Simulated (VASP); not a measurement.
# The cost of calculations on C61N2

The system is a supercell of composition C61N2. A run at the HSE06 level (63 atoms, 1×1×1 k mesh) needed 6.7 min in VASP, with 1 MPI rank on an AMD EPYC (Zen 5). Every run below took under ten minutes.

Cell: 63 atoms, edges of 7.143 Å, angles of 90°, 5.79 Å³ per atom. Single points with forces, stress and fields on a grid, run with VASP 6.6.1. Settings: plane waves to 520 eV with PAW (C, N); a 1×1×1 k mesh; no spin polarisation. Each one ran with 1 MPI rank on an AMD EPYC (Zen 5).

| Method | Gap (eV) | Pressure (GPa) | Largest force (eV/Å) | Wall time | Notes |
| --- | --- | --- | --- | --- | --- |
| PBE | 0.98 | 1.8 | 0.027 | 99 s |  |
| HSE06 | 1.91 | −8.7 | 0.251 | 6.7 min | PRECFOCK = Fast |

With matching settings and hardware, HSE06 took about 4.0 times as long as PBE. The gap is 0.93 eV wider with HSE06 than with PBE. The time of HSE06 includes a first step with PBE, which took 93 s.

Each step of the HSE06 run was launched with `mpirun -np 1 vasp_gam > vasp.out`.

Each time is the wall time of a single run on a host shared with other jobs, which makes it rough. Gaps lie between the cell's highest filled and lowest empty level on the k mesh. The 1×1×1 mesh is coarse, and a denser one would cost more. Results belong to these settings; their convergence is not shown here.
